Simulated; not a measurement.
# The cost of calculations on WH5OClF2

WH5OClF2 has 10 atoms, and is taken here as neutral and with spin multiplicity 1. A geometry optimisation at the B3LYP-D4/def2-SVP level (117 basis functions) finished in 65 s, on 2 threads of an Arm Neoverse V1. Every run below took under five minutes.

Neighbour distances at the start include: W–Cl 2.31 Å, W–F 1.89 Å, W–O 1.93 Å, W–H 1.67 to 1.68 Å. No bond of normal length joins WH4OClF and HF, which come within 2.21 Å. Geometry optimisation, computed with an electronic-structure code. Settings: def2-SVP (117 functions); core potential. B3LYP-D4 took 65 s on 2 threads of an Arm Neoverse V1. Result: energy −804.98674 hartree, dipole 3.83 D.

Neighbour distances at the start include: W–Cl 2.40 Å, W–F 1.84 Å, W–O 1.91 Å, W–H 1.68 to 1.72 Å. No bond of normal length joins WH4OClF and HF, which come within 2.21 Å. Geometry optimisation, computed with an electronic-structure code. Settings: def2-SVP (117 functions); core potential. PBE-D4 took 61 s on 2 threads of an Intel Xeon 6975P-C (Granite Rapids). Result: energy −804.55750 hartree, dipole 4.00 D.

The B3LYP-D4 run was launched with `dft run input.yaml --threads 2 --pin off --max-ram 3072MiB --backend cpu --events-out ev --progress --plain --runs-dir out`.

Each time is the wall time of a single run on a host shared with other jobs, which makes it rough. The program was a development build of December 2026, and later builds may differ in speed. Unless noted, its times include a search for a lower state from other starts. Results belong to these settings; their convergence is not shown here.
